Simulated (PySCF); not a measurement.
# The cost of calculations on C2H9AsSi

C2H9AsSi (SMILES C[As](C)[SiH3]) has 13 atoms, and is taken here as neutral and with spin multiplicity 1. A run at the CCSD(T)/6-31G* level (96 basis functions) needed 65 s in PySCF, on 1 thread of an Arm Neoverse V1.

Neighbour distances: Si–As 2.36 Å, C–As 1.98 Å, Si–H 1.49 Å, C–H 1.09 Å. Single points, run with PySCF 2.14.0. Settings: 6-31G* (96 functions). Each run used 1 thread of an Arm Neoverse V1.

| Method | Energy (hartree) | Correlation energy (hartree) | HOMO–LUMO gap (eV) | Dipole (D) | Wall time | Notes |
| --- | --- | --- | --- | --- | --- | --- |
| PBE | −2606.06791 | – | 5.17 | 1.38 | 38 s |  |
| SVWN5 | −2601.43905 | – | 5.05 | 1.43 | 23 s |  |
| M06-L | −2606.59918 | – | 5.81 | 1.12 | 65 s |  |
| r²SCAN | −2606.58320 | – | 5.71 | 1.37 | 69 s |  |
| B3LYP | −2606.74967 | – | 6.61 | 1.28 | 36 s |  |
| CAM-B3LYP | −2606.75067 | – | 9.22 | 1.25 | 67 s |  |
| PBE0 | −2606.18655 | – | 7.00 | 1.34 | 36 s |  |
| CCSD(T) | −2604.45107 | −0.66332 | – | – | 65 s | 16 frozen orbitals |

On like hardware and at like settings, r²SCAN took about 1.8 times as long as PBE, PBE0 about as long and CCSD(T) about 1.7 times.

Another geometry was used too. Neighbour distances: Si–As 2.33 Å, C–As 1.98 Å, Si–H 1.47 Å, C–H 1.09 Å. Single point with forces, run with PySCF 2.14.0. Settings: cc-pVDZ (118 functions). MP2 (16 frozen orbitals) took 60 s on 1 thread of an Intel Xeon at 2.7 GHz. Result: energy −2604.60813 hartree, correlation energy −0.53196 hartree.

The CCSD(T)/6-31G* run was launched with `OMP_NUM_THREADS=1 python calc.py`.

Each time is the wall time of a single run on a shared host, where other jobs can slow it. Results belong to these settings; their convergence is not shown here.
